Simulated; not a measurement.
K2SrNiN6O12 at 2 levels of theory: results, times and hardware

The system is a periodic cell of composition K2SrNiN6O12. A run at the r²SCAN level (22 atoms, 4×4×4 k mesh) took 65 s, on 1 thread of an Intel Xeon 6975P-C (Granite Rapids).

Cell: 22 atoms, space group Fm-3, edges of 7.429 Å, angles of 60°, 13.18 Å³ per atom. Single points with forces, stress, populations and field gradients, run with an electronic-structure code. Settings: a 4×4×4 k mesh; spin-polarised. Each run used 1 thread of an Intel Xeon 6975P-C (Granite Rapids).

Method  Basis        Gap (eV)  Pressure (GPa)  Largest force (eV/Å)  Net moment (μB)  Wall time  Notes
PBE+U   PAW, 420 eV  2.01      2.7             0.387                 2.00             39 s       U = 7 eV on Ni
r²SCAN  PAW, 500 eV  1.95      −2.2            0.540                 2.00             65 s       also fields on a grid

No ratio is drawn from the two times, since the runs differ in settings.

The r²SCAN run was launched with:
    dft run input.yaml --threads 1 --pin off --max-ram 3072MiB --backend cpu --events-out ev --progress --plain --runs-dir out

Each time is the wall time of a single run on a shared host, where other jobs can slow it. The program was a development build of December 2026, and later builds may differ in speed. With spin, its times can include a search for a lower state. Gaps are read on the k mesh, which can miss the band edges. Results belong to these settings; their convergence is not shown here.
